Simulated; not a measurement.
# C3H9NOS2W: results and run times by method

C3H9NOS2W (SMILES C[O][W](=[S])(=[S])[N](C)C) has 17 atoms, and is taken here as neutral and with spin multiplicity 1. A run at the CCSD(T)/def2-TZVPP level (421 basis functions) needed 34 s, on one NVIDIA H100 GPU and 4 threads of an AMD EPYC 7R13 (Zen 3).

Neighbour distances include: W–S 2.14 Å, W–O 1.86 Å, W–N 1.92 Å, C–O 1.41 Å. Single points, computed with an electronic-structure code. Settings: core potential. Each one ran with one NVIDIA H100 GPU and 4 threads of an AMD EPYC 7R13 (Zen 3).

| Method | Basis | Energy (hartree) | Correlation energy (hartree) | HOMO–LUMO gap (eV) | Dipole (D) | Wall time | Notes |
| --- | --- | --- | --- | --- | --- | --- | --- |
| LDA | def2-TZVPP (421 functions) | −1108.56863 | – | 2.82 | – | 8.0 s |  |
| BLYP-D4 | def2-TZVPP (421 functions) | −1113.43517 | – | 2.82 | – | 9.5 s |  |
| B97M-V | def2-TZVPP (421 functions) | −1113.26759 | – | 3.26 | – | 11 s |  |
| r²SCAN-D4 | def2-TZVPP (421 functions) | −1113.35383 | – | 3.13 | 4.02 | 8.0 s | also forces |
| HSE06-D4 | def2-TZVPP (421 functions) | −1112.89966 | – | 3.85 | – | 8.0 s |  |
| LC-ωPBE | def2-TZVPP (421 functions) | −1113.09630 | – | 9.07 | – | 5.0 s |  |
| PBE0-D4 | def2-TZVPP (421 functions) | −1112.92853 | – | 4.61 | – | 8.0 s |  |
| B2PLYP | def2-TZVPP (421 functions) | −1112.93072 | – | – | – | 10 s | 15 frozen orbitals |
| MP2 | def2-QZVPP (776 functions) | −1111.89808 | −2.00906 | – | – | 12 s | 15 frozen orbitals |
| RPA@PBE | def2-TZVPP (421 functions) | −1112.56541 | −2.82701 | – | – | 9.0 s | 15 frozen orbitals |
| CCSD(T) | def2-TZVPP (421 functions) | −1111.80104 | −1.94699 | – | – | 34 s | 15 frozen orbitals |

No ratio to LDA/def2-TZVPP is drawn for the higher levels, because of different settings or a GPU on a shared host.

The CCSD(T)/def2-TZVPP run was launched with `dft run in.yaml --threads 4 --pin off --events-out ev --progress --plain --max-ram 66560MiB --backend cuda --devices 0, --max-vram 37GiB`.

Each time is the wall time of a single run on a host shared with other jobs, which makes it rough. Other jobs may have used the GPU too. The times of the program are those of a development build of December 2026. Unless noted, its times include a search for a lower state from other starts. The results hold for the settings shown, and need not be converged.
